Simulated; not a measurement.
# How long does CCSD(T) take for BSnH3Se?

BSnH3Se (SMILES [BH]1[Se][SnH2]1) has 6 atoms, and is taken here as neutral and with spin multiplicity 1. A run at the CCSD(T)/def2-TZVPP level (171 basis functions) took 78 s, on 2 threads of an Arm Neoverse V2. Every run below took under five minutes.

Neighbour distances include: Sn–Se 2.67 Å, B–Sn 2.20 Å, B–Se 1.87 Å, Sn–H 1.71 Å. Single points, computed with an electronic-structure code. Settings: core potential. Hardware for each run: 2 threads of an Arm Neoverse V2.

| Method | Basis | Energy (hartree) | Correlation energy (hartree) | HOMO–LUMO gap (eV) | Dipole (D) | Wall time | Notes |
| --- | --- | --- | --- | --- | --- | --- | --- |
| LDA | def2-TZVPP (171 functions) | −2638.45084 | – | 3.06 | – | 1.2 s |  |
| BLYP-D4 | def2-TZVPP (171 functions) | −2642.48580 | – | 3.12 | – | 2.4 s |  |
| B97M-V | def2-TZVPP (171 functions) | −2642.08654 | – | 3.53 | – | 10 s |  |
| r²SCAN-D4 | def2-TZVPP (171 functions) | −2642.56381 | – | 3.51 | 1.41 | 5.5 s | also forces |
| BHLYP-D4 | def2-TZVPP (171 functions) | −2642.41497 | – | 6.56 | – | 3.2 s |  |
| HSE06-D4 | def2-TZVPP (171 functions) | −2642.19765 | – | 4.10 | – | 3.3 s |  |
| PBE0-D4 | def2-TZVPP (171 functions) | −2642.19836 | – | 4.86 | – | 3.0 s |  |
| B2PLYP | def2-TZVPP (171 functions) | −2641.89185 | – | – | – | 6.0 s | 14 frozen orbitals |
| MP2 | def2-QZVPP (318 functions) | −2640.89391 | −1.22462 | – | – | 16 s | 14 frozen orbitals |
| RPA@PBE | def2-TZVPP (171 functions) | −2640.63796 | −1.06730 | – | – | 5.5 s | 14 frozen orbitals |
| CCSD(T) | def2-TZVPP (171 functions) | −2640.36196 | −0.74239 | – | – | 78 s | 14 frozen orbitals |

With matching settings and hardware, B2PLYP/def2-TZVPP took about 5.0 times as long as LDA/def2-TZVPP, RPA@PBE/def2-TZVPP about 4.6 times and CCSD(T)/def2-TZVPP about 65 times. No ratio to LDA/def2-TZVPP is drawn for r²SCAN-D4/def2-TZVPP or MP2/def2-QZVPP, since the runs differ in settings.

The CCSD(T)/def2-TZVPP run was launched with `dft run in.yaml --threads 2 --pin off --events-out ev --progress --plain --max-ram 4352MiB`.

Times are wall-clock times, each measured once on a host shared with other jobs, which makes it rough. The times of the program are those of a development build of December 2026. Unless noted, its times include a search for a lower state from other starts. The results hold for the settings shown, and need not be converged.
